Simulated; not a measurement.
# What PBEsol and HSE06 cost for Zn17Sn16P32

The system is a supercell of composition Zn17Sn16P32 with a charge of +1 per cell. A run at the HSE06 level (65 atoms, 1×1×1 shifted k mesh) finished in 54 s, on one NVIDIA GB200 GPU and 8 threads of an Arm Neoverse V2. Every run below took under a minute.

Cell: 65 atoms, edges of 11.244, 11.244 and 11.281 Å, angles of 90°, 21.94 Å³ per atom. Single point with forces, populations and analysis of states, computed with an electronic-structure code. Settings: plane waves to 420 eV with PAW; a 1×1×1 shifted k mesh; spin-polarised; symmetry off. HSE06 took 54 s on one NVIDIA GB200 GPU and 8 threads of an Arm Neoverse V2. Result: largest force 0.396 eV/Å.

At one k point in this cell, the results of HSE06 may be off.

Starting cell: 65 atoms, edges of 11.244, 11.244 and 11.281 Å, angles of 90°, 21.94 Å³ per atom. Its atoms' positions may differ from those above. Relaxation of the atoms, computed with an electronic-structure code. Further output: populations. Settings: plane waves to 420 eV with PAW; a 1×1×1 shifted k mesh; spin-polarised; symmetry off. PBEsol took 6.0 s on one NVIDIA GB200 GPU and 8 threads of an Arm Neoverse V2. Result: gap 0.12 eV, net moment 0.99 μB.

The HSE06 run was launched with `dft run in.yaml --threads 8 --pin off --max-ram 118750MiB --runs-dir r --events-out ev --progress --plain --backend cuda --devices 0, --max-vram 170GiB`.

Each time is the wall time of a single run on a host shared with other jobs, which makes it rough. Other jobs may have used the GPU too. The program was a development build of December 2026, and later builds may differ in speed. With spin, its times can include a search for a lower state. Gaps lie between the cell's highest filled and lowest empty level on the k mesh. The results hold for the settings shown, and need not be converged.
